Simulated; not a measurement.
# The cost of calculations on C3H9BF2Si2

C3H9BF2Si2 has 17 atoms, and is taken here as neutral and with spin multiplicity 1. A run at the CCSD(T)/def2-SVP level (165 basis functions) finished in 71 s, on 4 threads of an Arm Neoverse V1.

Neighbour distances include: Si–Si 2.62 Å, Si–C 1.90 to 1.93 Å, B–Si 2.03 Å, B–F 1.33 Å. Single points, computed with an electronic-structure code. Each run used 4 threads of an Arm Neoverse V1.
- MP2 (def2-TZVPP, 396 functions; 16 frozen orbitals): 16 s; energy −921.90307 hartree, correlation energy −1.34710 hartree
- CCSD(T) (def2-SVP, 165 functions; 16 frozen orbitals): 71 s; energy −921.10995 hartree, correlation energy −1.16814 hartree

No ratio is drawn from the two times, since the runs differ in settings.

The CCSD(T)/def2-SVP run was launched with `dft run input.yaml --threads 4 --pin off --max-ram 7830MiB --events-out events.jsonl --progress --plain --runs-dir runs`.

Times are wall-clock times, each measured once on a shared host, where other jobs can slow it. The times of the program are those of a development build of December 2026. Unless noted, its times include a search for a lower state from other starts. Results belong to these settings; their convergence is not shown here.
